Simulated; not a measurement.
# How long does CCSD(T) take for C8H8O?

C8H8O (SMILES c1ccc2c(c1)CCO2) has 17 atoms, and is taken here as neutral and with spin multiplicity 1. A run at the CCSD(T)/def2-TZVPP level (391 basis functions) finished in 20 s, on one NVIDIA H100 GPU and 2 threads of an AMD EPYC 7R13 (Zen 3). Every run below took under a minute.

Neighbour distances: C–O 1.35 to 1.44 Å, C–C 1.38 to 1.53 Å, C–H 1.08 to 1.10 Å. Single points, run with an electronic-structure code. Each one ran with one NVIDIA H100 GPU and 2 threads of an AMD EPYC 7R13 (Zen 3).

| Method | Basis | Energy (hartree) | Correlation energy (hartree) | HOMO–LUMO gap (eV) | Dipole (D) | Wall time | Notes |
| --- | --- | --- | --- | --- | --- | --- | --- |
| LDA | def2-TZVPP (391 functions) | −381.64573 | – | 3.96 | – | 3.9 s |  |
| revPBE-D4 | def2-TZVPP (391 functions) | −384.97415 | – | 4.03 | – | 6.5 s |  |
| B97M-V | def2-TZVPP (391 functions) | −385.02692 | – | 4.44 | – | 9.5 s |  |
| r²SCAN-D4 | def2-TZVPP (391 functions) | −384.81548 | – | 4.36 | 1.60 | 7.5 s | also forces |
| HSE06-D4 | def2-TZVPP (391 functions) | −384.57118 | – | 5.18 | – | 5.0 s |  |
| PBE0-D4 | def2-TZVPP (391 functions) | −384.59323 | – | 5.94 | – | 6.5 s |  |
| r²SCAN0-D4 | def2-TZVPP (391 functions) | −384.77249 | – | 6.17 | – | 3.4 s |  |
| B2PLYP | def2-TZVPP (391 functions) | −384.70170 | – | – | – | 7.0 s | 9 frozen orbitals |
| MP2 | def2-QZVPP (753 functions) | −384.21712 | −1.60018 | – | – | 8.0 s | 9 frozen orbitals |
| RPA@PBE | def2-TZVPP (391 functions) | −384.88560 | −2.36839 | – | – | 12 s | 9 frozen orbitals |
| CCSD(T) | def2-TZVPP (391 functions) | −384.21088 | −1.61013 | – | – | 20 s | 9 frozen orbitals |

No ratio to LDA/def2-TZVPP is drawn for the higher levels, because of different settings or a GPU on a shared host.

The CCSD(T)/def2-TZVPP run was launched with `dft run in.yaml --threads 2 --pin off --events-out ev --progress --plain --max-ram 32768MiB --backend cuda --devices 0, --max-vram 18GiB`.

Each time is the wall time of a single run on a shared host, where other jobs can slow it. Other jobs may have used the GPU too. The times of the program are those of a development build of December 2026. Unless noted, its times include a search for a lower state from other starts. Results belong to these settings; their convergence is not shown here.
